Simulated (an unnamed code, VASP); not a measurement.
# What PBE and PBE0 cost for BeLuAs

The system is a crystal of composition BeLuAs. A run at the PBE0 level (6 atoms, 4×4×1 k mesh) took 41 min in VASP, with 1 MPI rank on an AMD EPYC (Zen 5).

Starting cell: 6 atoms, space group P6_3/mmc, edges of 3.921, 3.921 and 9.185 Å, angles of 90°, 90° and 120°, 20.38 Å³ per atom. Relaxation of cell and atoms, computed with the unnamed code. Further output: DOS, Bader charges, populations and fields on a grid. Settings: plane waves to 420 eV with PAW; a 6×6×4 k mesh; no spin polarisation; started from an earlier run; PBE. Result: relaxed volume 16.24 Å³/atom, no gap.

The cell is the same as at the start above. Single point with forces and stress, run with VASP 6.6.1. Settings: plane waves to 520 eV with PAW (As, Be, Lu); a 4×4×1 k mesh; no spin polarisation. PBE0 took 41 min with 1 MPI rank on an AMD EPYC (Zen 5). Result: no gap, pressure −13.1 GPa, largest force 0.035 eV/Å.

The time of PBE0 includes a first step with PBE, which took 30 s.

Each step of the PBE0 run was launched with `mpirun -np 1 vasp_std > vasp.out`.

Times are wall-clock times, each measured once on a host shared with other jobs, which makes it rough. The 4×4×1 mesh is coarse, and a denser one would cost more. The results hold for the settings shown, and need not be converged.
